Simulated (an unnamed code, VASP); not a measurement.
# What r²SCAN cost for LuGaAs2

The system is a crystal of composition LuGaAs2. A relaxation of cell and atoms at the r²SCAN+rVV10 level (8 atoms, 6×6×6 k mesh) finished in 3.9 min in the unnamed code, on 4 threads of an Arm Neoverse V1.

Starting cell: 8 atoms, space group I-42d, edges of 6.255 Å, angles of 114.9°, 114.9° and 99.1°, 22.99 Å³ per atom. Relaxation of cell and atoms, computed with the unnamed code. Settings: plane waves to 500 eV with PAW; a 6×6×6 k mesh; no spin polarisation. r²SCAN+rVV10 took 3.9 min on 4 threads of an Arm Neoverse V1. Result: relaxed volume 24.03 Å³/atom, gap 0.88 eV.

The cell is the same as at the start above. Single point with forces, stress and fields on a grid, computed with VASP 6.6.1. Settings: plane waves to 600 eV with PAW (As, Ga_d, Lu); a 6×6×6 k mesh; no spin polarisation; PBEsol. Result: gap 0.11 eV, pressure 0.2 GPa, largest force 0.013 eV/Å.

The r²SCAN+rVV10 run was launched with `dft run input.yaml --threads 4 --pin off --max-ram 4608MiB --backend cpu --events-out ev --progress --plain --runs-dir out`.

Each time is the wall time of a single run on a shared host, where other jobs can slow it. The times of the unnamed code are those of a development build of December 2026. Gaps are read on the k mesh, which can miss the band edges. The results hold for the settings shown, and need not be converged.
